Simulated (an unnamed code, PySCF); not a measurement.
# C3H5Cl2Ga: results and run times by method

C3H5Cl2Ga (SMILES [Cl][Ga]([Cl])[CH]1CC1) has 11 atoms, and is taken here as neutral and with spin multiplicity 1.

Neighbour distances: Ga–Cl 2.10 Å, Ga–C 2.03 Å, C–C 1.49 to 1.51 Å, C–H 1.08 to 1.09 Å. Single points, run with the unnamed code. Each run used 2 threads of an AMD EPYC 9R45 (Zen 5).
- r²SCAN-D4 (def2-SVP, 135 functions; no search from other starts): 1.1 s; energy −2961.91640 hartree, HOMO–LUMO gap 5.65 eV
- HF (STO-3G, 56 functions): 0.20 s; energy −2925.28068 hartree

No cost ratio is given, since the runs differ in settings.

Neighbour distances: Ga–Cl 2.10 Å, Ga–C 2.03 Å, C–C 1.49 to 1.51 Å, C–H 1.08 to 1.09 Å. NMR calculation with field gradients, computed with PySCF 2.14.0 (with in-house routines). Settings: pcSseg-1 (165 functions); density fitting; PBE0. Result: mean C shielding 180.4 ppm, mean H shielding 30.92 ppm, HOMO–LUMO gap 7.06 eV.

The r²SCAN-D4/def2-SVP run was launched with `dft run input.yaml --threads 2 --pin off --max-ram 6090MiB --events-out events.jsonl --progress --plain --runs-dir runs`.

Each time is the wall time of a single run on a host shared with other jobs, which makes it rough. The unnamed code was a development build of December 2026, and later builds may differ in speed. Unless noted, its times include a search for a lower state from other starts. The results hold for the settings shown, and need not be converged.
